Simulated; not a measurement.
# How long does CCSD(T) take for C3H10BPSi?

C3H10BPSi (SMILES C=C(C)BP[SiH3]) has 16 atoms, and is taken here as neutral and with spin multiplicity 1. A run at the CCSD(T)/def2-SVP level (142 basis functions) finished in 15 s, on 4 threads of an Arm Neoverse V2. Every run below took under a minute.

Neighbour distances include: Si–P 2.26 Å, B–P 1.89 Å, C–C 1.36 to 1.51 Å, B–C 1.55 Å. Single points, run with an electronic-structure code. Each one ran with 4 threads of an Arm Neoverse V2.

| Method | Basis | Energy (hartree) | Correlation energy (hartree) | HOMO–LUMO gap (eV) | Dipole (D) | Wall time | Notes |
| --- | --- | --- | --- | --- | --- | --- | --- |
| PBE0 | def2-SVPD (208 functions) | −775.27979 | – | 5.06 | 1.11 | 4.5 s | also forces |
| MP2 | def2-TZVPP (348 functions) | −774.71632 | −0.88401 | – | – | 7.5 s | 14 frozen orbitals |
| CCSD(T) | def2-SVP (142 functions) | −774.29072 | −0.83189 | – | – | 15 s | 14 frozen orbitals |

No ratio to PBE0/def2-SVPD is drawn for MP2/def2-TZVPP or CCSD(T)/def2-SVP, since the runs differ in settings.

Another geometry was used too. Neighbour distances include: Si–P 2.22 Å, B–P 1.85 Å, C–C 1.34 to 1.51 Å, B–C 1.55 Å. Single point, run with an electronic-structure code. Settings: def2-SVP (142 functions); no search from other starts. r²SCAN-D4 took 1.6 s on 4 threads of an Arm Neoverse V2. Result: energy −775.55460 hartree.

The CCSD(T)/def2-SVP run was launched with `dft run input.yaml --threads 4 --pin off --max-ram 7830MiB --events-out events.jsonl --progress --plain --runs-dir runs`.

Times are wall-clock times, each measured once on a host shared with other jobs, which makes it rough. The program was a development build of December 2026, and later builds may differ in speed. Unless noted, its times include a search for a lower state from other starts. Results belong to these settings; their convergence is not shown here.
